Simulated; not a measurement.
# CH2FNa at 2 levels of theory: results, times and hardware

CH2FNa has 5 atoms, and is taken here as neutral and with spin multiplicity 1. A run at the r²SCAN-D4/def2-SVP level (53 basis functions) took 1.2 s, on 1 thread of an Arm Neoverse V2.

Neighbour distances include: Na–F 1.92 Å, Na–C 2.39 Å, C–F 1.49 Å, Na–H 2.33 to 2.34 Å. Single points, run with an electronic-structure code. Each run used 1 thread of an Arm Neoverse V2.
- r²SCAN-D4 (def2-SVP, 53 functions; no search from other starts): 1.2 s; energy −301.09079 hartree
- HF (STO-3G, 21 functions): 0.55 s; energy −296.35547 hartree

No cost ratio is given, since the runs differ in settings.

The r²SCAN-D4/def2-SVP run was launched with `dft run input.yaml --threads 1 --pin off --max-ram 2610MiB --events-out events.jsonl --progress --plain --runs-dir runs`.

Each time is the wall time of a single run on a host shared with other jobs, which makes it rough. The times of the program are those of a development build of December 2026. Unless noted, its times include a search for a lower state from other starts. Results belong to these settings; their convergence is not shown here.
